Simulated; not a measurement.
# C6H12 at 8 levels of theory: results, times and hardware

C6H12 has 18 atoms, and is taken here with a charge of +1 and with spin multiplicity 2. A run at the CCSD(T)/def2-TZVPP level (354 basis functions) took 91 s, on one NVIDIA H100 GPU and 2 threads of an AMD EPYC 7R13 (Zen 3). Every run below took under five minutes.

Neighbour distances: C–C 1.34 to 1.50 Å, C–H 1.09 to 1.10 Å. Single points, computed with an electronic-structure code. Settings: unrestricted. Hardware for each run: one NVIDIA H100 GPU and 2 threads of an AMD EPYC 7R13 (Zen 3).

| Method | Basis | Energy (hartree) | Correlation energy (hartree) | Wall time | Notes |
| --- | --- | --- | --- | --- | --- |
| PBE-D4 | def2-TZVPP (354 functions) | −235.31182 | – | 6.0 s |  |
| r²SCAN-D4 | def2-TZVPP (354 functions) | −235.49327 | – | 7.5 s |  |
| B3LYP-D4 | def2-TZVPP (354 functions) | −235.66838 | – | 5.5 s |  |
| PBE0-D4 | def2-TZVPP (354 functions) | −235.35158 | – | 6.0 s |  |
| ωB97M-V | def2-TZVPP (354 functions) | −235.49610 | – | 9.0 s |  |
| B2PLYP | def2-TZVPP (354 functions) | −235.40095 | – | 6.5 s | 6 frozen orbitals |
| MP2 | def2-QZVPP (702 functions) | −235.05715 | −1.04107 | 10 s | 6 frozen orbitals |
| CCSD(T) | def2-TZVPP (354 functions) | −235.09703 | −1.09209 | 91 s | 6 frozen orbitals |

No ratio to PBE-D4/def2-TZVPP is drawn for the higher levels, because of different settings or searches for a lower state.

The CCSD(T)/def2-TZVPP run was launched with `dft run in.yaml --threads 2 --pin off --events-out ev --progress --plain --max-ram 22528MiB --backend cuda --devices 0, --max-vram 18GiB`.

Each time is the wall time of a single run on a shared host, where other jobs can slow it. Other jobs may have used the GPU too. The times of the program are those of a development build of December 2026. Unless noted, its times include a search for a lower state from other starts. The results hold for the settings shown, and need not be converged.
